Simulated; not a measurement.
C5H7NSi2: results and run times by method

C5H7NSi2 (SMILES N#CC1=C([SiH3])[SiH2]C=C1) has 15 atoms, and is taken here as neutral and with spin multiplicity 1. A run at the r²SCAN-D4/def2-SVP level (155 basis functions) needed 2.9 s, on 2 threads of an Intel Xeon at 2.7 GHz. Every run below took under ten seconds.

Neighbour distances include: Si–C 1.88 to 1.90 Å, C–N 1.15 Å, C–C 1.34 to 1.46 Å, Si–H 1.46 Å. Single points, computed with an electronic-structure code. Hardware for each run: 2 threads of an Intel Xeon at 2.7 GHz.

Method     Basis                     Energy (hartree)  HOMO–LUMO gap (eV)  Wall time  Notes
r²SCAN-D4  def2-SVP (155 functions)  −827.85462        3.15                2.9 s      no search from other starts
HF         STO-3G (55 functions)     −815.99910        –                   0.57 s

No ratio is drawn from the two times, since the runs differ in settings.

The r²SCAN-D4/def2-SVP run was launched with:
    dft run input.yaml --threads 2 --pin off --max-ram 5220MiB --events-out events.jsonl --progress --plain --runs-dir runs

Each time is the wall time of a single run on a host shared with other jobs, which makes it rough. The times of the program are those of a development build of December 2026. Unless noted, its times include a search for a lower state from other starts. The results hold for the settings shown, and need not be converged.
